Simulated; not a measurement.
# How long does BHLYP take for AlSiH3OF?

AlSiH3OF has 7 atoms, and is taken here as neutral and with spin multiplicity 2. A geometry optimisation at the BHLYP/def2-SVP level (79 basis functions) finished in 37 s, on 2 threads of an Intel Xeon Platinum 8259CL (Cascade Lake).

Neighbour distances at the start include: Al–Si 2.86 Å, Al–F 1.87 Å, Si–O 1.78 Å, Al–O 1.86 Å. Geometry optimisations, computed with an electronic-structure code. Settings: def2-SVP (79 functions); unrestricted.

| Method | Energy (hartree) | Dipole (D) | Wall time | Hardware |
| --- | --- | --- | --- | --- |
| HF | −706.73440 | 1.89 | 20 s | 1 thread, Arm Neoverse V2 |
| BHLYP | −708.53669 | 1.75 | 37 s | 2 threads, Intel Xeon Platinum 8259CL (Cascade Lake) |

No cost ratio is given, since the runs differ in hardware and settings.

The BHLYP run was launched with `dft run input.yaml --threads 2 --pin off --max-ram 3072MiB --backend cpu --events-out ev --progress --plain --runs-dir out`.

Times are wall-clock times, each measured once on a host shared with other jobs, which makes it rough. The program was a development build of December 2026, and later builds may differ in speed. Unless noted, its times include a search for a lower state from other starts. Results belong to these settings; their convergence is not shown here.
